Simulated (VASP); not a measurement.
What PBE and r²SCAN cost for RbZn4As3

The system is a disordered cell of composition RbZn4As3. A run at the r²SCAN level (8 atoms, 4×4×3 shifted k mesh) needed 12 min in VASP, with 1 MPI rank on an Intel Xeon Platinum 8259CL (Cascade Lake).

Cell: 8 atoms, edges of 5.970, 6.062 and 5.338 Å, angles of 92.9°, 87.2° and 99.4°, 23.78 Å³ per atom. Single point with forces and stress, run with VASP 6.6.1. Settings: plane waves to 400 eV with PAW (As, Rb_sv, Zn); a 3×3×3 k mesh; no spin polarisation. PBE took 56 s with 1 MPI rank on an Intel Xeon (Emerald Rapids). Result: no gap, pressure 1.2 GPa, largest force 1.774 eV/Å.

The forces show that the atoms are well away from equilibrium.

Another structure of this composition: 8 atoms, edges of 5.423, 5.315 and 7.465 Å, angles of 86°, 95.5° and 110.8°, 25.00 Å³ per atom. Single point with forces and stress, run with VASP 6.6.1. Settings: plane waves to 520 eV with PAW (As, Rb_sv, Zn); a 4×4×3 shifted k mesh; no spin polarisation. r²SCAN took 12 min with 1 MPI rank on an Intel Xeon Platinum 8259CL (Cascade Lake). Result: no gap, pressure −5.0 GPa, largest force 1.562 eV/Å.

The forces show that the atoms are well away from equilibrium. The time of r²SCAN includes a first step with PBE, which took 3.5 min.

Each step of the r²SCAN run was launched with:
    mpirun -np 1 vasp_std > vasp.out

Times are wall-clock times, each measured once on a shared host, where other jobs can slow it. Results belong to these settings; their convergence is not shown here.
